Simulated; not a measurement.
# B2H4O4 at 2 levels of theory: results, times and hardware

B2H4O4 has 10 atoms, and is taken here with a charge of +1 and with spin multiplicity 2. A run at the PBE0-D4/def2-TZVP level (210 basis functions) took 11 s, on 2 threads of an AMD EPYC 7R13 (Zen 3). Every run below took under a minute.

Neighbour distances: B–O 1.37 to 1.38 Å, B–B 1.73 Å, O–H 0.97 to 0.98 Å. Single points, computed with an electronic-structure code. Settings: def2-TZVP (210 functions); unrestricted; no search from other starts. Each run used 2 threads of an AMD EPYC 7R13 (Zen 3).

| Method | Energy (hartree) | Wall time | Notes |
| --- | --- | --- | --- |
| PBE-D4 | −352.60179 | 6.0 s | started from an earlier run |
| PBE0-D4 | −352.59191 | 11 s |  |

No ratio is drawn from the two times, since the runs differ in settings.

The PBE0-D4 run was launched with `dft run in.yaml --threads 2 --pin off --events-out ev --progress --plain --max-ram 32768MiB --backend cpu`.

Each time is the wall time of a single run on a host shared with other jobs, which makes it rough. The program was a development build of December 2026, and later builds may differ in speed. The results hold for the settings shown, and need not be converged.
